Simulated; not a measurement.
# The cost of calculations on GeHBr2

GeHBr2 has 4 atoms, and is taken here with a charge of +1 and with spin multiplicity 3, which need not be its ground state. A run at the RPA@PBE/cc-pVDZ level (86 basis functions) finished in 32 s, on 1 thread of an AMD EPYC 7R13 (Zen 3). Every run below took under five minutes.

Neighbour distances: Ge–Br 2.31 Å, Ge–H 1.56 Å. Single points, computed with an electronic-structure code. Settings: cc-pVDZ (86 functions); unrestricted. Hardware for each run: 1 thread of an AMD EPYC 7R13 (Zen 3).

| Method | Energy (hartree) | Correlation energy (hartree) | Wall time | Notes |
| --- | --- | --- | --- | --- |
| PBE | −7224.41578 | – | 19 s |  |
| r²SCAN | −7225.45528 | – | 47 s |  |
| HF | −7220.38029 | – | 25 s |  |
| B3LYP | −7225.59451 | – | 35 s |  |
| PBE0 | −7224.63425 | – | 18 s |  |
| ωB97M-V | −7225.07601 | – | 2.0 min |  |
| B2PLYP | −7224.20435 | – | 34 s | 42 frozen orbitals |
| RPA@PBE | −7220.85189 | −0.53998 | 32 s | 42 frozen orbitals |

No ratio to PBE is drawn for the higher levels, because of searches for a lower state.

The RPA@PBE run was launched with `dft run in.yaml --threads 1 --pin off --events-out ev --progress --plain --max-ram 2560MiB --backend cpu`.

Times are wall-clock times, each measured once on a shared host, where other jobs can slow it. The program was a development build of December 2026, and later builds may differ in speed. Unless noted, its times include a search for a lower state from other starts. The results hold for the settings shown, and need not be converged.
